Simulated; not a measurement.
# C4H4BrN3: results and run times by method

C4H4BrN3 (SMILES Cc1nncnc1Br) has 12 atoms, and is taken here as neutral and with spin multiplicity 1. A run at the r²SCAN-D4/def2-SVP level (150 basis functions) finished in 2.6 s, on 4 threads of an Arm Neoverse V1. Every run below took under ten seconds.

Neighbour distances include: C–Br 1.90 Å, N–N 1.30 Å, C–N 1.31 to 1.33 Å, C–C 1.41 to 1.48 Å. Single points, run with an electronic-structure code. Each one ran with 4 threads of an Arm Neoverse V1.
- r²SCAN-D4 (def2-SVP, 150 functions; no search from other starts): 2.6 s; energy −2892.46926 hartree
- HF (STO-3G, 57 functions): 0.30 s; energy −2857.77890 hartree

No ratio is drawn from the two times, since the runs differ in settings.

The r²SCAN-D4/def2-SVP run was launched with `dft run input.yaml --threads 4 --pin off --max-ram 7830MiB --events-out events.jsonl --progress --plain --runs-dir runs`.

Each time is the wall time of a single run on a host shared with other jobs, which makes it rough. The times of the program are those of a development build of December 2026. Unless noted, its times include a search for a lower state from other starts. The results hold for the settings shown, and need not be converged.
